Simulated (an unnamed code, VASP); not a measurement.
What r²SCAN cost for CsAg3Cl4

The system is a crystal of composition CsAg3Cl4. A relaxation of cell and atoms at the r²SCAN+rVV10 level (8 atoms, 4×4×4 k mesh) took 47 min in VASP, with 1 MPI rank on an AMD EPYC (Zen 5).

Starting cell: 8 atoms, space group P-43m, edges of 6.136 Å, angles of 90°, 28.88 Å³ per atom. Relaxation of cell and atoms, run with VASP 6.6.1. Settings: plane waves to 550 eV with PAW (Ag, Cl, Cs_sv); a 4×4×4 k mesh; no spin polarisation. r²SCAN+rVV10 took 47 min with 1 MPI rank on an AMD EPYC (Zen 5). Result: relaxed volume 29.14 Å³/atom, gap 2.34 eV.

The time of r²SCAN+rVV10 includes a first relaxation with PBE, which took 7.2 min.

Starting cell: 8 atoms, space group P-43m, edges of 6.078 Å, angles of 90°, 28.07 Å³ per atom. Relaxation of cell and atoms, computed with the unnamed code. Settings: plane waves to 420 eV with PAW; a 4×4×4 k mesh; no spin polarisation; PBEsol. Result: relaxed volume 30.27 Å³/atom, gap 1.67 eV.

Each step of the r²SCAN+rVV10 run was launched with:
    mpirun -np 1 vasp_std > vasp.out

Each time is the wall time of a single run on a host shared with other jobs, which makes it rough. The unnamed code was a development build of December 2026. Gaps are read on the k mesh, which can miss the band edges. The results hold for the settings shown, and need not be converged.
